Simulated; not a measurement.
# Timings for BaCd5: PBE, r²SCAN and more

The system is a crystal of composition BaCd5. A run at the r²SCAN level (6 atoms, 6×6×8 k mesh) needed 79 s, on 1 thread of an Intel Xeon 6975P-C (Granite Rapids). Every run below took under five minutes.

Cell: 6 atoms, space group P6/mmm, edges of 6.256, 6.256 and 4.847 Å, angles of 90°, 90° and 120°, 27.38 Å³ per atom. Single points with forces, stress, bands on a path, DOS, Bader charges and populations, computed with an electronic-structure code. Settings: a 6×6×8 k mesh; no spin polarisation. Each one ran with 1 thread of an Intel Xeon 6975P-C (Granite Rapids).

| Method | Basis | Gap (eV) | Pressure (GPa) | Wall time | Notes |
| --- | --- | --- | --- | --- | --- |
| LDA | PAW, 420 eV | none | −5.0 | 54 s | also fields on a grid |
| PBE | PAW, 420 eV | none | 0.0 | 55 s |  |
| r²SCAN | PAW, 500 eV | none | −1.5 | 79 s |  |

No ratio to PBE is drawn for r²SCAN, since the runs differ in settings.

The r²SCAN run was launched with `dft run input.yaml --threads 1 --pin off --max-ram 2560MiB --backend cpu --events-out ev --progress --plain --runs-dir out`.

Times are wall-clock times, each measured once on a shared host, where other jobs can slow it. The times of the program are those of a development build of December 2026. The results hold for the settings shown, and need not be converged.
